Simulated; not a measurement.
# How long does CCSD(T) take for C2HF2In?

C2HF2In has 6 atoms, and is taken here as neutral and with spin multiplicity 1. A run at the CCSD(T)/def2-TZVPP level (188 basis functions) took 2.6 min, on 2 threads of an Arm Neoverse V1. Every run below took under five minutes.

Neighbour distances: In–F 2.02 Å, C–F 1.27 Å, C–C 1.20 Å, C–H 1.07 Å. No bond of normal length joins C2HF and InF, which come within 2.15 Å. Single points, run with an electronic-structure code. Settings: core potential. Each one ran with 2 threads of an Arm Neoverse V1.

| Method | Basis | Energy (hartree) | Correlation energy (hartree) | HOMO–LUMO gap (eV) | Dipole (D) | Wall time | Notes |
| --- | --- | --- | --- | --- | --- | --- | --- |
| BLYP-D4 | def2-TZVPP (188 functions) | −466.65777 | – | 4.14 | – | 2.6 s |  |
| revPBE-D4 | def2-TZVPP (188 functions) | −466.69307 | – | 4.18 | – | 2.4 s |  |
| B97M-V | def2-TZVPP (188 functions) | −466.64131 | – | 4.22 | – | 13 s |  |
| r²SCAN-D4 | def2-TZVPP (188 functions) | −466.65208 | – | 4.62 | 2.67 | 6.5 s | also forces |
| CAM-B3LYP-D4 | def2-TZVPP (188 functions) | −466.60976 | – | 7.94 | – | 3.9 s |  |
| HSE06-D4 | def2-TZVPP (188 functions) | −466.41328 | – | 5.11 | – | 3.8 s |  |
| PBE0-D4 | def2-TZVPP (188 functions) | −466.42682 | – | 5.86 | – | 3.3 s |  |
| B2PLYP | def2-TZVPP (188 functions) | −466.33314 | – | – | – | 7.0 s | 8 frozen orbitals |
| MP2 | def2-QZVPP (340 functions) | −465.82752 | −1.33356 | – | – | 20 s | 8 frozen orbitals |
| RPA@PBE | def2-TZVPP (188 functions) | −466.00184 | −1.58878 | – | – | 8.0 s | 8 frozen orbitals |
| CCSD(T) | def2-TZVPP (188 functions) | −465.59318 | −1.11285 | – | – | 2.6 min | 8 frozen orbitals |

With matching settings and hardware, B2PLYP/def2-TZVPP took about 2.7 times as long as BLYP-D4/def2-TZVPP, RPA@PBE/def2-TZVPP about 3.1 times and CCSD(T)/def2-TZVPP about 61 times. No ratio to BLYP-D4/def2-TZVPP is drawn for r²SCAN-D4/def2-TZVPP or MP2/def2-QZVPP, since the runs differ in settings.

The CCSD(T)/def2-TZVPP run was launched with `dft run in.yaml --threads 2 --pin off --events-out ev --progress --plain --max-ram 4352MiB`.

Each time is the wall time of a single run on a host shared with other jobs, which makes it rough. The program was a development build of December 2026, and later builds may differ in speed. Unless noted, its times include a search for a lower state from other starts. Results belong to these settings; their convergence is not shown here.
